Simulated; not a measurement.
CoIn31O48 at 2 levels of theory: results, times and hardware

The system is a supercell of composition CoIn31O48 with a charge of −1 per cell. A run at the r²SCAN level (80 atoms, 1×1×1 shifted k mesh) needed 10 s, on one NVIDIA GB200 GPU and 8 threads of an Arm Neoverse V2. Every run below took under a minute.

Cell: 80 atoms, edges of 10.161 Å, angles of 90°, 13.12 Å³ per atom. Single point with forces, populations and analysis of states, computed with an electronic-structure code. Settings: plane waves to 500 eV with PAW; a 1×1×1 shifted k mesh; spin-polarised; symmetry off. r²SCAN took 10 s on one NVIDIA GB200 GPU and 8 threads of an Arm Neoverse V2. Result: gap 0.53 eV, net moment 3.00 μB.

Starting cell: 80 atoms, edges of 10.161 Å, angles of 90°, 13.12 Å³ per atom. Its atoms' positions may differ from those above. Relaxation of the atoms, computed with an electronic-structure code. Further output: populations. Settings: plane waves to 420 eV with PAW; a 1×1×1 shifted k mesh; spin-polarised; symmetry off. PBEsol took 14 s on one NVIDIA GB200 GPU and 8 threads of an Arm Neoverse V2. Result: gap 0.11 eV, net moment 3.01 μB.

The r²SCAN run was launched with:
    dft run in.yaml --threads 8 --pin off --max-ram 118750MiB --runs-dir r --events-out ev --progress --plain --backend cuda --devices 0, --max-vram 170GiB

Each time is the wall time of a single run on a host shared with other jobs, which makes it rough. Other jobs may have used the GPU too. The times of the program are those of a development build of December 2026. With spin, its times can include a search for a lower state. Gaps lie between the cell's highest filled and lowest empty level on the k mesh. Results belong to these settings; their convergence is not shown here.
